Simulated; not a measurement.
# Co2Cl4: results and run times by method

Co2Cl4 has 6 atoms, and is taken here as neutral and with spin multiplicity 5, which need not be its ground state. A run at the PBE0-D4/def2-TZVP level (238 basis functions) took 86 s, on 4 threads of an Arm Neoverse V2, building on an earlier run.

Neighbour distances: Co–Co 2.32 Å, Co–Cl 2.10 to 2.29 Å. Single points, run with an electronic-structure code. Settings: unrestricted; no search from other starts. Each one ran with 4 threads of an Arm Neoverse V2.
- PBE-D4 (def2-TZVP, 238 functions; started from an earlier run): 20 s; energy −4605.44232 hartree
- r²SCAN-D4 (def2-TZVP, 238 functions; started from an earlier run): 66 s; energy −4606.50091 hartree
- HF (STO-3G, 72 functions): 12 s; energy −4551.24471 hartree
- BHLYP-D4 (def2-TZVP, 238 functions; started from an earlier run): 1.7 min; energy −4606.53399 hartree
- PBE0-D4 (def2-TZVP, 238 functions; started from an earlier run): 86 s; energy −4605.55578 hartree
- r²SCAN0-D4 (def2-TZVP, 238 functions; started from an earlier run): 2.7 min; energy −4606.38223 hartree

No ratio to PBE-D4/def2-TZVP is drawn for the higher levels, because of a start from an earlier run. ⟨S²⟩ of the unrestricted determinant reaches 7.98, against 6.00 for a pure spin state.

The PBE0-D4/def2-TZVP run was launched with `dft run in.yaml --threads 4 --pin off --events-out ev --progress --plain --max-ram 4787MiB`.

Times are wall-clock times, each measured once on a shared host, where other jobs can slow it. The times of the program are those of a development build of December 2026. Results belong to these settings; their convergence is not shown here.
